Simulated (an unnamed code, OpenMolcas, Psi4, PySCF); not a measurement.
How long does CCSD(T) take for HOF?

HOF (SMILES OF) has 3 atoms, and is taken here as neutral and with spin multiplicity 3, which need not be its ground state. A run at the CCSD(T)/aug-cc-pVTZ level (115 basis functions) needed 40 s in the unnamed code, on 1 thread of an Arm Neoverse V2.

Neighbour distances: O–F 1.41 Å, O–H 0.97 Å. Single points, computed with the unnamed code. Settings: unrestricted.

Method    Basis                        Energy (hartree)  Correlation energy (hartree)  Wall time  Hardware                   Notes
PBE       aug-cc-pVTZ (115 functions)  −175.31244        –                             4.5 s      1 thread, Arm Neoverse V2
SVWN5     aug-cc-pVTZ (115 functions)  −174.30729        –                             3.9 s      1 thread, Arm Neoverse V2
r²SCAN    aug-cc-pVTZ (115 functions)  −175.40174        –                             8.4 s      1 thread, Arm Neoverse V2
HF        aug-cc-pVTZ (115 functions)  −174.69318        –                             2.8 s      1 thread, Arm Neoverse V2
HSE06     aug-cc-pVTZ (115 functions)  −175.29171        –                             6.0 s      1 thread, Arm Neoverse V2
PBE0      aug-cc-pVTZ (115 functions)  −175.29871        –                             5.4 s      1 thread, Arm Neoverse V2
ωB97M-V   aug-cc-pVTZ (115 functions)  −175.41852        –                             34 s       1 thread, Arm Neoverse V2
B2PLYP    aug-cc-pVTZ (115 functions)  −175.37100        –                             7.8 s      1 thread, Arm Neoverse V2  2 frozen orbitals
MP2       aug-cc-pVTZ (115 functions)  −175.16315        −0.46998                      3.0 s      1 thread, Arm Neoverse V2  2 frozen orbitals
RPA@PBE0  aug-cc-pVTZ (115 functions)  −175.37915        −0.71284                      9.6 s      1 thread, Arm Neoverse V2  2 frozen orbitals
CCSD(T)   aug-cc-pVTZ (115 functions)  −175.20145        −0.50827                      40 s       1 thread, Arm Neoverse V2  2 frozen orbitals
CCSDT     STO-3G (11 functions)        −172.26237        −0.06797                      0.36 s     1 thread, Arm Neoverse V1  2 frozen orbitals
CCSDT(Q)  STO-3G (11 functions)        −172.26249        −0.06809                      0.50 s     1 thread, Arm Neoverse V1  2 frozen orbitals
CCSDTQ    STO-3G (11 functions)        −172.26258        −0.06818                      23 s       1 thread, Arm Neoverse V1  2 frozen orbitals
full CI   STO-3G (11 functions)        −172.26258        –                             0.22 s     1 thread, Arm Neoverse V1  2 frozen orbitals

No ratio to PBE/aug-cc-pVTZ is drawn for the higher levels, because of different hardware or settings or searches for a lower state. MP2/aug-cc-pVTZ gives 92 % of the correlation energy of CCSD(T)/aug-cc-pVTZ. The T1 diagnostic reaches 0.071, so coupled cluster is less dependable here than usual.

The geometry is the same as above. Single points, run with Psi4 1.11. Settings: aug-cc-pVTZ (115 functions); unrestricted.

Method   Energy (hartree)  Correlation energy (hartree)  Dipole (D)  Notes
PBE      −175.31244        –                             1.82        also forces
M06-L    −175.43837        –                             1.97
HF       −174.69318        –                             2.79
ωB97M-V  −175.41852        –                             2.09
B2PLYP   −175.37100        –                             –           2 frozen orbitals; density fitting for correlation
MP2      −175.16315        −0.46998                      –           2 frozen orbitals
MP3      −175.17138        −0.47820                      –           2 frozen orbitals
CCSD     −175.18383        −0.49065                      –           2 frozen orbitals

MP2 gives 96 % of the correlation energy of CCSD. The T1 diagnostic reaches 0.063, so coupled cluster is less dependable here than usual.

The geometry is the same as above. Single points, run with PySCF 2.14.0. Settings: aug-cc-pVTZ (115 functions); unrestricted.

Method  Energy (hartree)  Dipole (D)  Notes
PBE     −175.31244        1.82
r²SCAN  −175.40174        1.98
PBE0    −175.29871        2.08
B2PLYP  −175.37100        –           2 frozen orbitals

The geometry is the same as above. Single points, computed with OpenMolcas 26.06. Settings: aug-cc-pVTZ (115 functions); unrestricted. Hardware for each run: 1 thread of an Arm Neoverse V2.

Method  Energy (hartree)  Dipole (D)
PBE     −175.31244        1.82
r²SCAN  −175.40174        1.98
HF      −174.69318        2.79
PBE0    −175.29871        2.08

The CCSD(T)/aug-cc-pVTZ run was launched with:
    dft run in.yaml --threads 1 --pin off --max-ram 3480MiB --events-out events.jsonl --progress --plain --runs-dir runs

Times are wall-clock times, each measured once on a shared host, where other jobs can slow it. The unnamed code was a development build of December 2026, and later builds may differ in speed. Unless noted, its times include a search for a lower state from other starts. The results hold for the settings shown, and need not be converged.
